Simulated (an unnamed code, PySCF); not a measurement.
# What r²SCAN and CCSD(T) cost for C5H5FO

C5H5FO (SMILES C#CC1(F)COC1) has 12 atoms, and is taken here as neutral and with spin multiplicity 1. A run at the CCSD(T)/def2-SVP level (123 basis functions) took 20 s in the unnamed code, on 2 threads of an Intel Xeon Platinum 8488C (Sapphire Rapids).

Neighbour distances: C–F 1.39 Å, C–O 1.43 Å, C–C 1.21 to 1.54 Å, C–H 1.07 to 1.10 Å. Single points, computed with the unnamed code. Hardware for each run: 2 threads of an Intel Xeon Platinum 8488C (Sapphire Rapids).

| Method | Basis | Energy (hartree) | Correlation energy (hartree) | Wall time | Notes |
| --- | --- | --- | --- | --- | --- |
| MP2 | def2-TZVPP (287 functions) | −367.84560 | −1.26939 | 9.0 s | 7 frozen orbitals |
| CCSD(T) | def2-SVP (123 functions) | −367.23683 | −1.09319 | 20 s | 7 frozen orbitals |

No ratio is drawn from the two times, since the runs differ in settings.

Another geometry was used too. Neighbour distances: C–F 1.37 Å, C–O 1.42 Å, C–C 1.21 to 1.54 Å, C–H 1.07 to 1.10 Å. Single point with fields on a grid, run with PySCF 2.14.0 (with in-house routines). Settings: def2-TZVP (247 functions); density fitting; B3LYP-D3(BJ). Result: energy −368.64748 hartree, HOMO–LUMO gap 7.28 eV, dipole 1.54 D.

Another geometry was used too. Neighbour distances: C–F 1.38 Å, C–O 1.43 Å, C–C 1.20 to 1.54 Å, C–H 1.05 to 1.09 Å. Single point, computed with the unnamed code. Settings: def2-SVP (123 functions); no search from other starts. r²SCAN-D4 took 1.6 s on 2 threads of an Intel Xeon Platinum 8488C (Sapphire Rapids). Result: energy −368.00132 hartree, HOMO–LUMO gap 5.64 eV.

The CCSD(T)/def2-SVP run was launched with `dft run input.yaml --threads 2 --pin off --max-ram 5220MiB --events-out events.jsonl --progress --plain --runs-dir runs`.

Each time is the wall time of a single run on a host shared with other jobs, which makes it rough. The unnamed code was a development build of December 2026, and later builds may differ in speed. Unless noted, its times include a search for a lower state from other starts. The results hold for the settings shown, and need not be converged.
